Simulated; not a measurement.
# What PBE and HSE06 cost for LiB15P15

The system is a supercell of composition LiB15P15 with a charge of +1 per cell. A run at the HSE06 level (31 atoms, 1×1×1 shifted k mesh) took 33 s, on 8 threads of an Arm Neoverse V1, building on an earlier run. Every run below took under a minute.

Cell: 31 atoms, edges of 7.878 Å, angles of 109.5°, 12.14 Å³ per atom. Single points with forces, run with an electronic-structure code. Settings: a 1×1×1 shifted k mesh; spin-polarised; total moment held. Each one ran with 8 threads of an Arm Neoverse V1.
- LDA (plane waves to 420 eV with PAW (an earlier set)): 3.8 s; gap 0.31 eV, largest force 0.148 eV/Å, net moment 2.00 μB
- PBE (plane waves to 550 eV with PAW (an earlier set)): 4.9 s; gap 0.42 eV, largest force 0.010 eV/Å, net moment 2.00 μB
- r²SCAN (plane waves to 500 eV with PAW (an earlier set)): 8.9 s; gap 0.70 eV, largest force 0.076 eV/Å, net moment 2.00 μB
- HSE06 (plane waves to 420 eV with PAW (an earlier set); started from an earlier run; also populations, field gradients and analysis of states): 33 s; largest force 0.105 eV/Å

No ratio to PBE is drawn for r²SCAN or HSE06, since the runs differ in settings. At one k point in this cell, the results of HSE06 may be off.

The HSE06 run was launched with `dft run input.yaml --threads 8 --pin off --max-ram 19783MiB --backend cpu --events-out ev --progress --plain --runs-dir out`.

Times are wall-clock times, each measured once on a host shared with other jobs, which makes it rough. The program was a development build of December 2026, and later builds may differ in speed. With spin, its times can include a search for a lower state. Gaps lie between the cell's highest filled and lowest empty level on the k mesh. The 1×1×1 mesh is coarse, and a denser one would cost more. Results belong to these settings; their convergence is not shown here.
